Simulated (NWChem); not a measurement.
C3H2FO: results and run times by method

C3H2FO (SMILES O=[C]C=CF) has 7 atoms, and is taken here as neutral and with spin multiplicity 2. A run at the B3LYP/6-31G* level finished in 39 s in NWChem, on 1 thread of an Intel Xeon 6975P-C (Granite Rapids).

Neighbour distances: C–F 1.35 Å, C–O 1.17 Å, C–C 1.32 to 1.39 Å, C–H 1.07 to 1.08 Å. Single points with forces, run with NWChem 7.3.0. Settings: unrestricted. Each run used 1 thread of an Intel Xeon 6975P-C (Granite Rapids).

Method  Basis                 Energy (hartree)  Dipole (D)  Wall time  Notes
HF      3-21G (49 functions)  −287.39131        0.18        2.8 s
B3LYP   6-31G*                −290.48379        –           39 s       Cartesian functions

No ratio is drawn from the two times, since the runs differ in settings.

The B3LYP/6-31G* run was launched with:
    python run.py

Each time is the wall time of a single run on a host shared with other jobs, which makes it rough. The results hold for the settings shown, and need not be converged.
